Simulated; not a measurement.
# What r²SCAN and CCSD(T) cost for C6H10O2

C6H10O2 (SMILES COC1CC(C)C1=O) has 18 atoms, and is taken here as neutral and with spin multiplicity 1. A run at the CCSD(T)/def2-SVP level (162 basis functions) finished in 3.4 min, on 2 threads of an Intel Xeon at 2.5 GHz (Skylake/Cascade Lake).

Neighbour distances: C–O 1.20 to 1.41 Å, C–C 1.53 to 1.56 Å, C–H 1.10 to 1.12 Å. Single points, run with an electronic-structure code. Each run used 2 threads of an Intel Xeon at 2.5 GHz (Skylake/Cascade Lake).

| Method | Basis | Energy (hartree) | Correlation energy (hartree) | Wall time | Notes |
| --- | --- | --- | --- | --- | --- |
| MP2 | def2-TZVPP (388 functions) | −384.32320 | −1.46653 | 56 s | 8 frozen orbitals |
| CCSD(T) | def2-SVP (162 functions) | −383.71680 | −1.29764 | 3.4 min | 8 frozen orbitals |

No cost ratio is given, since the runs differ in settings.

Another geometry was used too. Neighbour distances: C–O 1.19 to 1.41 Å, C–C 1.52 to 1.55 Å, C–H 1.09 to 1.10 Å. Single point, computed with an electronic-structure code. Settings: def2-SVP (162 functions); no search from other starts. r²SCAN-D4 took 6.6 s on 2 threads of an Intel Xeon at 2.5 GHz (Skylake/Cascade Lake). Result: energy −384.55110 hartree, HOMO–LUMO gap 4.04 eV.

The CCSD(T)/def2-SVP run was launched with `dft run input.yaml --threads 2 --pin off --max-ram 5220MiB --events-out events.jsonl --progress --plain --runs-dir runs`.

Times are wall-clock times, each measured once on a shared host, where other jobs can slow it. The program was a development build of December 2026, and later builds may differ in speed. Unless noted, its times include a search for a lower state from other starts. The results hold for the settings shown, and need not be converged.
